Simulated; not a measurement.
# What PBE and CCSD(T) cost for C2H6BClS

C2H6BClS (SMILES CB(S)CCl) has 11 atoms, and is taken here as neutral and with spin multiplicity 1. A run at the CCSD(T)/def2-TZVPP level (261 basis functions) needed 6.0 min, on 4 threads of an AMD EPYC 7571. Every run below took under ten minutes.

Neighbour distances include: C–Cl 1.78 Å, B–S 1.78 Å, B–C 1.57 to 1.58 Å, S–H 1.35 Å. Single points, run with an electronic-structure code. Hardware for each run: 4 threads of an AMD EPYC 7571.

| Method | Basis | Energy (hartree) | Correlation energy (hartree) | HOMO–LUMO gap (eV) | Dipole (D) | Wall time | Notes |
| --- | --- | --- | --- | --- | --- | --- | --- |
| PBE-D4 | def2-TZVPP (261 functions) | −962.67161 | – | 5.25 | 1.65 | 7.0 s | also forces |
| r²SCAN-D4 | def2-TZVPP (261 functions) | −963.05571 | – | 5.83 | 1.79 | 13 s | also forces |
| B3LYP-D4 | def2-TZVPP (261 functions) | −963.23434 | – | 6.95 | 1.71 | 16 s | also forces |
| PBE0-D4 | def2-TZVPP (261 functions) | −962.76182 | – | 7.38 | – | 10 s |  |
| ωB97X-V | def2-TZVPP (261 functions) | −963.02203 | – | 11.95 | – | 21 s |  |
| B2PLYP | def2-TZVPP (261 functions) | −962.81558 | – | – | – | 18 s | 13 frozen orbitals |
| MP2 | def2-QZVPP (491 functions) | −961.96236 | −0.88233 | – | – | 60 s | 13 frozen orbitals |
| CCSD(T) | def2-TZVPP (261 functions) | −961.96977 | −0.91823 | – | – | 6.0 min | 13 frozen orbitals |

On like hardware and at like settings, r²SCAN-D4/def2-TZVPP took about 1.8 times as long as PBE-D4/def2-TZVPP, and B3LYP-D4/def2-TZVPP about 2.2 times. No ratio to PBE-D4/def2-TZVPP is drawn for the other higher levels, since the runs differ in settings.

The CCSD(T)/def2-TZVPP run was launched with `dft run in.yaml --threads 4 --pin off --events-out ev --progress --plain --max-ram 10444MiB`.

Each time is the wall time of a single run on a shared host, where other jobs can slow it. The program was a development build of December 2026, and later builds may differ in speed. Unless noted, its times include a search for a lower state from other starts. Results belong to these settings; their convergence is not shown here.
